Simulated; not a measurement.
# BNH4ClF3 at 2 levels of theory: results, times and hardware

BNH4ClF3 has 10 atoms, and is taken here as neutral and with spin multiplicity 1. A geometry optimisation at the B3LYP/def2-SVP level (108 basis functions) finished in 69 s, on 2 threads of an Intel Xeon Platinum 8488C (Sapphire Rapids).

Neighbour distances at the start: B–Cl 1.82 Å, B–F 1.31 Å, F–H 0.92 Å, N–H 1.02 Å. No bond of normal length joins BClF2, HF and NH3, which come within 2.30 Å. Geometry optimisation, run with an electronic-structure code. Settings: def2-SVP (108 functions). B3LYP took 69 s on 2 threads of an Intel Xeon Platinum 8488C (Sapphire Rapids). Result: energy −841.53483 hartree, dipole 9.06 D.

Neighbour distances at the start: B–Cl 1.84 Å, B–F 1.33 Å, F–H 0.92 Å, N–H 1.03 Å. No bond of normal length joins BClF2, NH3 and HF, which come within 2.18 Å. Geometry optimisation, run with an electronic-structure code. Settings: def2-SVP (108 functions). revPBE took 21 s on 2 threads of an Intel Xeon Platinum 8375C (Ice Lake). Result: energy −841.29021 hartree, dipole 4.77 D.

The B3LYP run was launched with `dft run input.yaml --threads 2 --pin off --max-ram 3072MiB --backend cpu --events-out ev --progress --plain --runs-dir out`.

Each time is the wall time of a single run on a host shared with other jobs, which makes it rough. The program was a development build of December 2026, and later builds may differ in speed. Unless noted, its times include a search for a lower state from other starts. The results hold for the settings shown, and need not be converged.
